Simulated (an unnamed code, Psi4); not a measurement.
# The cost of calculations on C2H4Si

C2H4Si (SMILES [CH2]C=[SiH+]) has 7 atoms, and is taken here with a charge of +1 and with spin multiplicity 2. A run at the CCSD(T)/def2-SVP level (66 basis functions) took 14 s in the unnamed code, on 1 thread of an AMD EPYC (Zen 3).

Neighbour distances: Si–C 1.81 Å, C–C 1.36 Å, Si–H 1.50 Å, C–H 1.10 Å. Single points, computed with the unnamed code. Settings: unrestricted. Hardware for each run: 1 thread of an AMD EPYC (Zen 3).

| Method | Basis | Energy (hartree) | Correlation energy (hartree) | Wall time | Notes |
| --- | --- | --- | --- | --- | --- |
| PBE0 | def2-TZVPD (153 functions) | −367.53357 | – | 18 s | also forces |
| MP2 | def2-TZVPP (160 functions) | −367.07503 | −0.38539 | 34 s | 7 frozen orbitals |
| CCSD(T) | def2-SVP (66 functions) | −366.87061 | −0.36924 | 14 s | 7 frozen orbitals |

No ratio to PBE0/def2-TZVPD is drawn for MP2/def2-TZVPP or CCSD(T)/def2-SVP, since the runs differ in settings.

Another geometry was used too. Neighbour distances: Si–C 1.86 Å, C–C 1.37 Å, Si–H 1.52 Å, C–H 1.10 Å. Single point, run with Psi4 1.11. Settings: cc-pVDZ (66 functions); unrestricted; density fitting; BLYP. Result: energy −367.68336 hartree.

Another geometry was used too. Neighbour distances: Si–C 1.86 Å, C–C 1.34 Å, Si–H 1.46 Å, C–H 1.08 to 1.09 Å. Single point, run with the unnamed code. Settings: def2-SVP (66 functions); unrestricted; no search from other starts. r²SCAN-D4 took 6.6 s on 1 thread of an AMD EPYC (Zen 3). Result: energy −367.47389 hartree.

The CCSD(T)/def2-SVP run was launched with `dft run input.yaml --threads 1 --pin off --max-ram 2610MiB --events-out events.jsonl --progress --plain --runs-dir runs`.

Times are wall-clock times, each measured once on a host shared with other jobs, which makes it rough. The unnamed code was a development build of December 2026, and later builds may differ in speed. Unless noted, its times include a search for a lower state from other starts. Results belong to these settings; their convergence is not shown here.
